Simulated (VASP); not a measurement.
# The cost of calculations on LiAuCuO2

The system is a crystal of composition LiAuCuO2. A run at the r²SCAN level (5 atoms, 8×8×3 k mesh) needed 10 min in VASP, with 1 MPI rank on an AMD EPYC (Zen 5).

Cell: 5 atoms, space group Cm, edges of 3.283, 3.283 and 7.567 Å, angles of 103.4°, 103.4° and 60.6°, 13.69 Å³ per atom. Single points with forces and stress, computed with VASP 6.6.1. Settings: no spin polarisation.
- PBE+U (plane waves to 520 eV with PAW (Au, Cu, Li_sv, O); 15×15×6 mesh; U = 3.5 eV on Au, 6 eV on Cu): 8.1 min with 1 MPI rank on an Intel Xeon; no gap, largest force 0.418 eV/Å
- r²SCAN (plane waves to 830 eV with PAW (Au, Cu, Li_sv, O); 8×8×3 mesh): 10 min with 1 MPI rank on an AMD EPYC (Zen 5); no gap, pressure −3.5 GPa, largest force 0.455 eV/Å

No cost ratio is given, since the runs differ in hardware and settings. The time of r²SCAN includes a first step with PBE, which took 3.0 min.

Each step of the r²SCAN run was launched with `mpirun -np 1 vasp_std > vasp.out`.

Each time is the wall time of a single run on a host shared with other jobs, which makes it rough. Results belong to these settings; their convergence is not shown here.
